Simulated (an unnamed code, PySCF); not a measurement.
# How long does CCSD(T) take for C7H5ClO?

C7H5ClO (SMILES O=C(Cl)c1ccccc1) has 14 atoms, and is taken here as neutral and with spin multiplicity 1. A run at the CCSD(T)/def2-TZVPP level (360 basis functions) needed 19 s in the unnamed code, on one NVIDIA H100 GPU and 2 threads of an AMD EPYC 7R13 (Zen 3).

Neighbour distances: C–Cl 1.79 Å, C–O 1.18 Å, C–C 1.38 to 1.48 Å, C–H 1.08 Å. Single points, run with the unnamed code. Each one ran with one NVIDIA H100 GPU and 2 threads of an AMD EPYC 7R13 (Zen 3).

| Method | Basis | Energy (hartree) | Correlation energy (hartree) | HOMO–LUMO gap (eV) | Dipole (D) | Wall time | Notes |
| --- | --- | --- | --- | --- | --- | --- | --- |
| LDA | def2-TZVPP (360 functions) | −800.84869 | – | 3.82 | – | 2.8 s |  |
| revPBE-D4 | def2-TZVPP (360 functions) | −805.20732 | – | 3.89 | – | 2.7 s |  |
| B97M-V | def2-TZVPP (360 functions) | −805.21348 | – | 4.33 | – | 4.3 s |  |
| r²SCAN-D4 | def2-TZVPP (360 functions) | −805.11876 | – | 4.27 | 3.90 | 3.7 s | also forces |
| HSE06-D4 | def2-TZVPP (360 functions) | −804.76633 | – | 5.06 | – | 4.8 s |  |
| LC-ωPBE | def2-TZVPP (360 functions) | −804.95051 | – | 10.43 | – | 4.4 s |  |
| PBE0-D4 | def2-TZVPP (360 functions) | −804.79305 | – | 5.83 | – | 3.6 s |  |
| PBE-QIDH | def2-TZVPP (360 functions) | −804.63556 | – | – | – | 6.5 s | 13 frozen orbitals |
| MP2 | def2-QZVPP (676 functions) | −804.14027 | −1.61416 | – | – | 5.5 s | 13 frozen orbitals |
| RPA@PBE | def2-TZVPP (360 functions) | −804.76776 | −2.35867 | – | – | 5.5 s | 13 frozen orbitals |
| CCSD(T) | def2-TZVPP (360 functions) | −804.11604 | −1.61669 | – | – | 19 s | 13 frozen orbitals |

No ratio to LDA/def2-TZVPP is drawn for the higher levels, because of different settings or a GPU on a shared host.

Neighbour distances: C–Cl 1.79 Å, C–O 1.18 Å, C–C 1.38 to 1.48 Å, C–H 1.08 Å. Single points, run with PySCF 2.14.0. Settings: def2-SVP (155 functions). Hardware for each run: 1 thread of an Intel Xeon at 2.7 GHz.

| Method | Energy (hartree) | HOMO–LUMO gap (eV) | Dipole (D) |
| --- | --- | --- | --- |
| PBE | −804.18924 | 3.89 | 3.47 |
| r²SCAN | −804.57139 | 4.35 | 3.73 |
| PBE0 | −804.24685 | 5.92 | 3.67 |

The CCSD(T)/def2-TZVPP run was launched with `dft run in.yaml --threads 2 --pin off --events-out ev --progress --plain --max-ram 31744MiB --backend cuda --devices 0, --max-vram 18GiB`.

Each time is the wall time of a single run on a shared host, where other jobs can slow it. Other jobs may have used the GPU too. The times of the unnamed code are those of a development build of December 2026. Unless noted, its times include a search for a lower state from other starts. Results belong to these settings; their convergence is not shown here.
